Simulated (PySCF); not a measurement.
# Timings for C5H8Si: ωB97X-D and PBE0

C5H8Si (SMILES C#CCC(=C)[SiH3]) has 14 atoms, and is taken here as neutral and with spin multiplicity 1. An NMR calculation at the PBE0/pcSseg-1 level (149 basis functions) took 13 s in PySCF, on 1 thread of an Arm Neoverse V1. Every run below took under five minutes.

Neighbour distances: Si–C 1.88 Å, C–C 1.21 to 1.52 Å, Si–H 1.49 to 1.50 Å, C–H 1.07 to 1.11 Å. NMR calculations, run with PySCF 2.14.0 (with in-house routines). Settings: density fitting. Each one ran with 1 thread of an Arm Neoverse V1.
- PBE0 (pcSseg-1, 149 functions; also field gradients): 13 s; mean C shielding 88.1 ppm, mean H shielding 27.15 ppm, HOMO–LUMO gap 7.23 eV
- ωB97X-D (pcSseg-2, 335 functions): 65 s; mean C shielding 84.9 ppm, mean H shielding 27.25 ppm, HOMO–LUMO gap 10.76 eV

No ratio is drawn from the two times, since the runs differ in settings.

Each time is the wall time of a single run on a host shared with other jobs, which makes it rough. The results hold for the settings shown, and need not be converged.
